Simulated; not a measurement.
The cost of calculations on C2H6ClFSi2

C2H6ClFSi2 (SMILES FC(=C[SiH3])[SiH2]Cl) has 12 atoms, and is taken here as neutral and with spin multiplicity 1. A run at the r²SCAN-D4/def2-SVP level (126 basis functions) took 3.9 s, on 2 threads of an Intel Xeon at 2.7 GHz.

Neighbour distances include: Si–Cl 2.01 Å, Si–C 1.88 to 1.90 Å, C–F 1.37 Å, C–C 1.33 Å. Single points, run with an electronic-structure code. Each one ran with 2 threads of an Intel Xeon at 2.7 GHz.

Method     Basis                     Energy (hartree)  Wall time  Notes
r²SCAN-D4  def2-SVP (126 functions)  −1218.22547       3.9 s      no search from other starts
HF         STO-3G (48 functions)     −1202.15981       0.71 s

No ratio is drawn from the two times, since the runs differ in settings.

The r²SCAN-D4/def2-SVP run was launched with:
    dft run input.yaml --threads 2 --pin off --max-ram 4350MiB --events-out events.jsonl --progress --plain --runs-dir runs

Each time is the wall time of a single run on a host shared with other jobs, which makes it rough. The program was a development build of December 2026, and later builds may differ in speed. Unless noted, its times include a search for a lower state from other starts. Results belong to these settings; their convergence is not shown here.
